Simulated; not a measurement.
# What PBE and CCSD(T) cost for LiAlSi2H5

LiAlSi2H5 has 9 atoms, and is taken here with a charge of +1 and with spin multiplicity 1. A run at the CCSD(T)/def2-TZVPP level (215 basis functions) needed 50 s, on 2 threads of an Arm Neoverse V2. Every run below took under a minute.

Neighbour distances: Al–Si 2.34 to 2.47 Å, Li–Si 2.51 Å, Si–H 1.48 to 1.53 Å. Single points, computed with an electronic-structure code. Settings: def2-TZVPP (215 functions). Hardware for each run: 2 threads of an Arm Neoverse V2.

| Method | Energy (hartree) | Correlation energy (hartree) | HOMO–LUMO gap (eV) | Wall time | Notes |
| --- | --- | --- | --- | --- | --- |
| PBE-D4 | −831.25960 | – | – | 2.6 s |  |
| r²SCAN-D4 | −831.62983 | – | – | 6.0 s |  |
| B3LYP-D4 | −831.80324 | – | – | 4.1 s |  |
| PBE0-D4 | −831.34362 | – | 4.79 | 3.7 s |  |
| ωB97M-V | −831.63184 | – | – | 13 s |  |
| CCSD(T) | −830.36303 | −0.42219 | – | 50 s | 15 frozen orbitals |

On like hardware and at like settings, r²SCAN-D4 took about 2.3 times as long as PBE-D4, ωB97M-V about 5.0 times and CCSD(T) about 19 times.

The CCSD(T) run was launched with `dft run in.yaml --threads 2 --pin off --events-out ev --progress --plain --max-ram 4352MiB`.

Each time is the wall time of a single run on a host shared with other jobs, which makes it rough. The program was a development build of December 2026, and later builds may differ in speed. Unless noted, its times include a search for a lower state from other starts. The results hold for the settings shown, and need not be converged.
